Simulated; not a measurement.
# MgCd2S3: results and run times by method

The system is a crystal of composition MgCd2S3. A run at the r²SCAN level (6 atoms, 10×10×10 k mesh) took 1.7 min, on 1 thread of an Intel Xeon Platinum 8259CL (Cascade Lake), building on an earlier run. Every run below took under ten minutes.

Cell: 6 atoms, space group I-4m2, edges of 9.221 Å, angles of 154°, 154° and 37°, 25.00 Å³ per atom. Single points, computed with an electronic-structure code. Settings: a 10×10×10 k mesh; no spin polarisation. Each one ran with 1 thread of an Intel Xeon Platinum 8259CL (Cascade Lake).

| Method | Basis | Gap (eV) | Pressure (GPa) | Largest force (eV/Å) | Wall time | Notes |
| --- | --- | --- | --- | --- | --- | --- |
| LDA | PAW, 420 eV | 1.39 | −4.3 | 0.214 | 5.5 min | also forces, stress, bands on a path, DOS, Bader charges and populations |
| PBE | PAW, 420 eV | 1.66 | 0.0 | 0.004 | 6.5 min | also forces, stress, bands on a path, DOS, Bader charges, populations and fields on a grid |
| r²SCAN | PAW, 500 eV | 2.14 | – | – | 1.7 min | started from an earlier run; also analysis of states |

No ratio to PBE is drawn for r²SCAN, since the runs differ in settings.

The r²SCAN run was launched with `dft run input.yaml --threads 1 --pin off --max-ram 2560MiB --backend cpu --events-out ev --progress --plain --runs-dir out`.

Times are wall-clock times, each measured once on a host shared with other jobs, which makes it rough. The program was a development build of December 2026, and later builds may differ in speed. Gaps are read on the k mesh, which can miss the band edges. The results hold for the settings shown, and need not be converged.
